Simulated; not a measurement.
# What r²SCAN50 and HSE06 cost for CH5FSn

CH5FSn (SMILES F[CH2][SnH3]) has 8 atoms, and is taken here as neutral and with spin multiplicity 3, which need not be its ground state. A run at the HSE06/def2-SVPD level (115 basis functions) took 9.5 s, on 2 threads of an Intel Xeon Platinum 8488C (Sapphire Rapids). Every run below took under a minute.

Neighbour distances: Sn–C 2.17 Å, C–F 1.39 Å, Sn–H 1.70 to 1.71 Å, C–H 1.09 Å. Single points, run with an electronic-structure code. Settings: unrestricted; core potential. Hardware for each run: 2 threads of an Intel Xeon Platinum 8488C (Sapphire Rapids).
- HSE06 (def2-SVPD, 115 functions; scalar-relativistic; also forces): 9.5 s; energy −354.81475 hartree, dipole 3.03 D
- r²SCAN50 (def2-TZVPD, 178 functions): 20 s; energy −354.96014 hartree

No ratio is drawn from the two times, since the runs differ in settings.

The HSE06/def2-SVPD run was launched with `dft run in.yaml --threads 2 --pin off --events-out ev --progress --plain --max-ram 4352MiB`.

Times are wall-clock times, each measured once on a shared host, where other jobs can slow it. The program was a development build of December 2026, and later builds may differ in speed. Unless noted, its times include a search for a lower state from other starts. The results hold for the settings shown, and need not be converged.
